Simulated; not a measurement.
# Timings for CH5LiSSi: PBE, CCSD(T) and more

CH5LiSSi has 9 atoms, and is taken here as neutral and with spin multiplicity 1. A run at the CCSD(T)/def2-TZVPP level (204 basis functions) took 47 s, on 2 threads of an Intel Xeon Platinum 8175M (Skylake). Every run below took under a minute.

Neighbour distances include: Si–S 2.34 Å, Si–C 1.90 Å, Li–S 2.35 Å, Li–Si 2.38 Å. Single points, computed with an electronic-structure code. Settings: def2-TZVPP (204 functions). Each one ran with 2 threads of an Intel Xeon Platinum 8175M (Skylake).

| Method | Energy (hartree) | Correlation energy (hartree) | HOMO–LUMO gap (eV) | Wall time | Notes |
| --- | --- | --- | --- | --- | --- |
| PBE-D4 | −735.99178 | – | – | 2.7 s |  |
| r²SCAN-D4 | −736.30622 | – | – | 4.7 s |  |
| B3LYP-D4 | −736.45220 | – | – | 3.5 s |  |
| PBE0-D4 | −736.06492 | – | 4.11 | 3.7 s |  |
| ωB97M-V | −736.30778 | – | – | 10 s |  |
| CCSD(T) | −735.36104 | −0.60388 | – | 47 s | 11 frozen orbitals |

At the same numerical settings on the same kind of machine, r²SCAN-D4 took about 1.7 times as long as PBE-D4, ωB97M-V about 3.7 times and CCSD(T) about 17 times.

The CCSD(T) run was launched with `dft run in.yaml --threads 2 --pin off --events-out ev --progress --plain --max-ram 4352MiB`.

Each time is the wall time of a single run on a shared host, where other jobs can slow it. The program was a development build of December 2026, and later builds may differ in speed. Unless noted, its times include a search for a lower state from other starts. The results hold for the settings shown, and need not be converged.
